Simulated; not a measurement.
# What PBE and CCSD(T) cost for BNH3BrF2

BNH3BrF2 has 8 atoms, and is taken here as neutral and with spin multiplicity 1. A run at the CCSD(T)/def2-TZVPP level (214 basis functions) needed 25 s, on 8 threads of an AMD EPYC 9R45 (Zen 5).

Neighbour distances: B–F 1.32 Å, B–N 1.41 Å, Br–H 1.44 Å, N–H 1.01 Å. No bond of normal length joins BNH2F2 and HBr, which come within 2.07 Å. The geometry need not be a minimum. Single points, run with an electronic-structure code. Each run used 8 threads of an AMD EPYC 9R45 (Zen 5).

| Method | Basis | Energy (hartree) | Correlation energy (hartree) | HOMO–LUMO gap (eV) | Wall time | Notes |
| --- | --- | --- | --- | --- | --- | --- |
| LDA | def2-TZVPP (214 functions) | −2849.98706 | – | – | 0.30 s |  |
| PBE-D4 | def2-TZVPP (214 functions) | −2854.87054 | – | – | 0.45 s |  |
| B97M-V | def2-TZVPP (214 functions) | −2855.02002 | – | – | 1.2 s |  |
| r²SCAN-D4 | def2-TZVPP (214 functions) | −2855.41057 | – | – | 0.70 s |  |
| HF | STO-3G (41 functions) | −2820.73875 | – | – | 0.10 s |  |
| B3LYP-D4 | def2-TZVPP (214 functions) | −2855.59808 | – | – | 0.60 s |  |
| PBE0-D4 | def2-TZVPP (214 functions) | −2854.96880 | – | 8.50 | 0.65 s |  |
| ωB97M-V | def2-TZVPP (214 functions) | −2855.32745 | – | – | 1.4 s |  |
| PBE-QIDH | def2-TZVPP (214 functions) | −2854.62532 | – | – | 1.1 s | 13 frozen orbitals |
| MP2 | def2-QZVPP (407 functions) | −2854.03280 | −1.48527 | – | 3.6 s | 13 frozen orbitals |
| RPA@PBE | def2-TZVPP (214 functions) | −2854.09062 | −1.66485 | – | 1.1 s | 13 frozen orbitals |
| CCSD(T) | def2-TZVPP (214 functions) | −2853.63554 | −1.15026 | – | 25 s | 13 frozen orbitals |

At the same numerical settings on the same kind of machine, PBE-QIDH/def2-TZVPP took about as long as B97M-V/def2-TZVPP, RPA@PBE/def2-TZVPP about 0.88 times as long and CCSD(T)/def2-TZVPP about 20 times as long. A ratio under one can come from fewer iterations or a quieter host. No ratio to B97M-V/def2-TZVPP is drawn for B3LYP-D4/def2-TZVPP, PBE0-D4/def2-TZVPP or MP2/def2-QZVPP, because of different settings or a very short run.

The CCSD(T)/def2-TZVPP run was launched with `dft run in.yaml --threads 8 --pin off --events-out ev --progress --plain --max-ram 19148MiB`.

Each time is the wall time of a single run on a host shared with other jobs, which makes it rough. The program was a development build of December 2026, and later builds may differ in speed. Unless noted, its times include a search for a lower state from other starts. Results belong to these settings; their convergence is not shown here.
